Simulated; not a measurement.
# CH5AlN2: results and run times by method

CH5AlN2 (SMILES N=[CH][AlH][NH2]) has 9 atoms, and is taken here as neutral and with spin multiplicity 1. A run at the CCSD(T)/def2-TZVPP level (205 basis functions) took 49 s, on 2 threads of an Arm Neoverse V2.

Neighbour distances include: Al–N 1.77 Å, Al–C 1.97 Å, C–N 1.28 Å, Al–H 1.58 Å. Single points, run with an electronic-structure code. Each run used 2 threads of an Arm Neoverse V2.

| Method | Basis | Energy (hartree) | Correlation energy (hartree) | HOMO–LUMO gap (eV) | Dipole (D) | Wall time | Notes |
| --- | --- | --- | --- | --- | --- | --- | --- |
| BLYP-D4 | def2-TZVPP (205 functions) | −393.08901 | – | 3.29 | – | 1.8 s |  |
| revPBE-D4 | def2-TZVPP (205 functions) | −393.03917 | – | 3.29 | – | 1.6 s |  |
| B97M-V | def2-TZVPP (205 functions) | −393.04686 | – | 3.89 | – | 8.0 s |  |
| r²SCAN-D4 | def2-TZVPP (205 functions) | −393.00672 | – | 3.69 | 2.73 | 4.4 s | also forces |
| BHLYP-D4 | def2-TZVPP (205 functions) | −393.03955 | – | 7.95 | – | 2.2 s |  |
| HSE06-D4 | def2-TZVPP (205 functions) | −392.81567 | – | 4.82 | – | 2.5 s |  |
| PBE0-D4 | def2-TZVPP (205 functions) | −392.83005 | – | 5.61 | – | 2.1 s |  |
| PBE-QIDH | def2-TZVPP (205 functions) | −392.71457 | – | – | – | 4.3 s | 8 frozen orbitals |
| MP2 | def2-QZVPP (391 functions) | −392.38791 | −0.69993 | – | – | 15 s | 8 frozen orbitals |
| RPA@PBE | def2-TZVPP (205 functions) | −392.70726 | −1.07793 | – | – | 4.9 s | 8 frozen orbitals |
| CCSD(T) | def2-TZVPP (205 functions) | −392.38696 | −0.71362 | – | – | 49 s | 8 frozen orbitals |

With matching settings and hardware, PBE-QIDH/def2-TZVPP took about 2.5 times as long as BLYP-D4/def2-TZVPP, RPA@PBE/def2-TZVPP about 2.8 times and CCSD(T)/def2-TZVPP about 28 times. No ratio to BLYP-D4/def2-TZVPP is drawn for r²SCAN-D4/def2-TZVPP or MP2/def2-QZVPP, since the runs differ in settings.

The CCSD(T)/def2-TZVPP run was launched with `dft run in.yaml --threads 2 --pin off --events-out ev --progress --plain --max-ram 4352MiB`.

Times are wall-clock times, each measured once on a shared host, where other jobs can slow it. The times of the program are those of a development build of December 2026. Unless noted, its times include a search for a lower state from other starts. The results hold for the settings shown, and need not be converged.
